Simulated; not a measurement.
# AgGeH4: results and run times by method

AgGeH4 has 6 atoms, and is taken here with a charge of +1 and with spin multiplicity 1. A run at the CCSD(T)/def2-TZVPPD level (178 basis functions) needed 63 s, on 4 threads of an Arm Neoverse V1. Every run below took under five minutes.

Neighbour distances: Ag–Ge 2.88 Å, Ag–H 1.80 Å, Ge–H 1.52 to 1.66 Å. Single points, run with an electronic-structure code. Settings: core potential. Hardware for each run: 4 threads of an Arm Neoverse V1.

| Method | Basis | Energy (hartree) | Correlation energy (hartree) | HOMO–LUMO gap (eV) | Wall time | Notes |
| --- | --- | --- | --- | --- | --- | --- |
| BLYP-D4 | def2-TZVPPD (178 functions) | −2226.13387 | – | – | 1.8 s |  |
| PBE-D4 | def2-TZVPPD (178 functions) | −2225.80250 | – | – | 1.4 s |  |
| B97M-V | def2-TZVPPD (178 functions) | −2225.72170 | – | – | 5.5 s |  |
| r²SCAN-D4 | def2-TZVPPD (178 functions) | −2226.15234 | – | – | 3.0 s |  |
| B3LYP-D4 | def2-TZVPPD (178 functions) | −2226.22675 | – | – | 2.3 s |  |
| HSE06-D4 | def2-TZVPPD (178 functions) | −2225.84794 | – | – | 2.0 s |  |
| PBE0-D4 | def2-TZVPPD (178 functions) | −2225.84904 | – | 6.22 | 1.9 s |  |
| B2PLYP | def2-TZVPPD (178 functions) | −2225.65876 | – | – | 3.5 s | 9 frozen orbitals |
| MP2 | def2-QZVPPD (315 functions) | −2224.88241 | −1.26357 | – | 9.0 s | 9 frozen orbitals |
| CCSD(T) | def2-TZVPPD (178 functions) | −2224.51432 | −0.93917 | – | 63 s | 9 frozen orbitals |

With matching settings and hardware, PBE0-D4/def2-TZVPPD took about 1.3 times as long as PBE-D4/def2-TZVPPD, B2PLYP/def2-TZVPPD about 2.5 times and CCSD(T)/def2-TZVPPD about 45 times. No ratio to PBE-D4/def2-TZVPPD is drawn for MP2/def2-QZVPPD, since the runs differ in settings.

The CCSD(T)/def2-TZVPPD run was launched with `dft run in.yaml --threads 4 --pin off --events-out ev --progress --plain --max-ram 9574MiB`.

Times are wall-clock times, each measured once on a host shared with other jobs, which makes it rough. The times of the program are those of a development build of December 2026. Unless noted, its times include a search for a lower state from other starts. The results hold for the settings shown, and need not be converged.
